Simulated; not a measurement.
# The cost of calculations on Si64C63F

The system is a supercell of composition Si64C63F with a charge of +1 per cell. A run at the HSE06 level (128 atoms, 1×1×1 shifted k mesh) took 24 s, on one NVIDIA H100 GPU and 4 threads of an AMD EPYC 7R13 (Zen 3), building on an earlier run.

Cell: 128 atoms, edges of 12.388 Å, angles of 60°, 10.50 Å³ per atom. Single points with forces, run with an electronic-structure code. Settings: no spin polarisation. Each run used one NVIDIA H100 GPU and 4 threads of an AMD EPYC 7R13 (Zen 3).

| Method | Basis | k mesh | Gap (eV) | Largest force (eV/Å) | Wall time | Notes |
| --- | --- | --- | --- | --- | --- | --- |
| PBE | PAW (an earlier set), 420 eV | 2×2×2 shifted | 0.37 | 0.318 | 11 s | started from an earlier run; also populations and analysis of states |
| r²SCAN | PAW (an earlier set), 500 eV | 2×2×2 shifted | 0.44 | 0.405 | 7.0 s |  |
| HSE06 | PAW (an earlier set), 420 eV | 1×1×1 shifted | 1.13 | 0.379 | 24 s | started from an earlier run; also populations and analysis of states |

No ratio to PBE is drawn for r²SCAN or HSE06, since the runs differ in settings. At one k point in this cell, the results of HSE06 may be off.

Times are wall-clock times, each measured once on a shared host, where other jobs can slow it. Other jobs may have used the GPU too. The times of the program are those of a development build of December 2026. Gaps lie between the cell's highest filled and lowest empty level on the k mesh. The results hold for the settings shown, and need not be converged.
